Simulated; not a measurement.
What HF and r²SCAN cost for GeSi2F

GeSi2F (SMILES F[Si][Si]#[Ge]) has 4 atoms, and is taken here as neutral and with spin multiplicity 2. A run at the r²SCAN-D4/def2-SVP level (82 basis functions) needed 5.1 s, on 1 thread of an Intel Xeon at 2.7 GHz. Every run below took under ten seconds.

Neighbour distances: Ge–Si 2.23 Å, Si–Si 2.23 Å, Si–F 1.69 Å. Single points, computed with an electronic-structure code. Settings: unrestricted. Hardware for each run: 1 thread of an Intel Xeon at 2.7 GHz.

Method     Basis                    Energy (hartree)  Wall time  Notes
r²SCAN-D4  def2-SVP (82 functions)  −2755.15037       5.1 s      no search from other starts
HF         STO-3G (41 functions)    −2720.83857       8.1 s

No cost ratio is given, since the runs differ in settings. ⟨S²⟩ of the unrestricted determinant reaches 1.69, against 0.75 for a pure spin state.

The r²SCAN-D4/def2-SVP run was launched with:
    dft run input.yaml --threads 1 --pin off --max-ram 2610MiB --events-out events.jsonl --progress --plain --runs-dir runs

Each time is the wall time of a single run on a shared host, where other jobs can slow it. The program was a development build of December 2026, and later builds may differ in speed. Unless noted, its times include a search for a lower state from other starts. Results belong to these settings; their convergence is not shown here.
